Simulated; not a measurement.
# What HF and r²SCAN cost for C4H10O2S

C4H10O2S (SMILES COC(C)(C)[SH]=O) has 17 atoms, and is taken here as neutral and with spin multiplicity 1. A run at the r²SCAN-D4/def2-SVP level (152 basis functions) needed 2.0 s, on 4 threads of an Arm Neoverse V2. Every run below took under ten seconds.

Neighbour distances include: S–O 1.47 Å, C–S 1.89 Å, C–O 1.41 Å, C–C 1.52 Å. Single points, run with an electronic-structure code. Hardware for each run: 4 threads of an Arm Neoverse V2.
- r²SCAN-D4 (def2-SVP, 152 functions; no search from other starts): 2.0 s; energy −706.45587 hartree
- HF (STO-3G, 49 functions): 0.18 s; energy −696.12385 hartree

No cost ratio is given, since the runs differ in settings.

The r²SCAN-D4/def2-SVP run was launched with `dft run input.yaml --threads 4 --pin off --max-ram 7830MiB --events-out events.jsonl --progress --plain --runs-dir runs`.

Times are wall-clock times, each measured once on a shared host, where other jobs can slow it. The program was a development build of December 2026, and later builds may differ in speed. Unless noted, its times include a search for a lower state from other starts. Results belong to these settings; their convergence is not shown here.
